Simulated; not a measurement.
# GeSiN2H8S at 8 levels of theory: results, times and hardware

GeSiN2H8S (SMILES N[SiH2][S][GeH2][NH2]) has 13 atoms, and is taken here as neutral and with spin multiplicity 1. A run at the CCSD(T)/def2-TZVPP level (306 basis functions) needed 14 s, on one NVIDIA H100 GPU and 2 threads of an AMD EPYC 7R13 (Zen 3). Every run below took under a minute.

Neighbour distances include: Ge–S 2.21 Å, Ge–N 1.85 Å, Si–S 2.15 Å, Si–N 1.71 Å. Single points, run with an electronic-structure code. Hardware for each run: one NVIDIA H100 GPU and 2 threads of an AMD EPYC 7R13 (Zen 3).

| Method | Basis | Energy (hartree) | Correlation energy (hartree) | HOMO–LUMO gap (eV) | Dipole (D) | Wall time | Notes |
| --- | --- | --- | --- | --- | --- | --- | --- |
| PBE-D4 | def2-TZVPP (306 functions) | −2878.40529 | – | 4.96 | 2.95 | 3.0 s | also forces |
| r²SCAN-D4 | def2-TZVPP (306 functions) | −2879.05442 | – | 5.59 | 3.01 | 3.4 s | also forces |
| B3LYP-D4 | def2-TZVPP (306 functions) | −2879.28420 | – | 6.64 | 2.92 | 2.3 s | also forces |
| PBE0-D4 | def2-TZVPP (306 functions) | −2878.53247 | – | 7.13 | – | 2.0 s |  |
| ωB97X-V | def2-TZVPP (306 functions) | −2878.84555 | – | 11.48 | – | 3.1 s |  |
| B2PLYP | def2-TZVPP (306 functions) | −2878.46752 | – | – | – | 2.8 s | 21 frozen orbitals |
| MP2 | def2-QZVPP (583 functions) | −2876.94448 | −1.31566 | – | – | 6.5 s | 21 frozen orbitals |
| CCSD(T) | def2-TZVPP (306 functions) | −2876.64691 | −1.08583 | – | – | 14 s | 21 frozen orbitals |

No ratio to PBE-D4/def2-TZVPP is drawn for the higher levels, because of different settings or a GPU on a shared host.

The CCSD(T)/def2-TZVPP run was launched with `dft run in.yaml --threads 2 --pin off --events-out ev --progress --plain --max-ram 22528MiB --backend cuda --devices 0, --max-vram 18GiB`.

Times are wall-clock times, each measured once on a host shared with other jobs, which makes it rough. Other jobs may have used the GPU too. The program was a development build of December 2026, and later builds may differ in speed. Unless noted, its times include a search for a lower state from other starts. Results belong to these settings; their convergence is not shown here.
